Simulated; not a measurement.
# The cost of calculations on C4H5ClO2S

C4H5ClO2S (SMILES O=S1(=O)CCC=C1Cl) has 13 atoms, and is taken here as neutral and with spin multiplicity 1. A run at the r²SCAN-D4/def2-SVP level (145 basis functions) finished in 2.9 s, on 4 threads of an Arm Neoverse V1.

Neighbour distances include: S–O 1.43 Å, C–Cl 1.69 Å, C–S 1.82 to 1.83 Å, C–C 1.32 to 1.52 Å. Single points, run with an electronic-structure code. Each run used 4 threads of an Arm Neoverse V1.

| Method | Basis | Energy (hartree) | Wall time | Notes |
| --- | --- | --- | --- | --- |
| r²SCAN-D4 | def2-SVP (145 functions) | −1163.46393 | 2.9 s | no search from other starts |
| HF | STO-3G (53 functions) | −1147.55137 | 0.50 s |  |

No ratio is drawn from the two times, since the runs differ in settings.

The r²SCAN-D4/def2-SVP run was launched with `dft run input.yaml --threads 4 --pin off --max-ram 7830MiB --events-out events.jsonl --progress --plain --runs-dir runs`.

Each time is the wall time of a single run on a host shared with other jobs, which makes it rough. The times of the program are those of a development build of December 2026. Unless noted, its times include a search for a lower state from other starts. The results hold for the settings shown, and need not be converged.
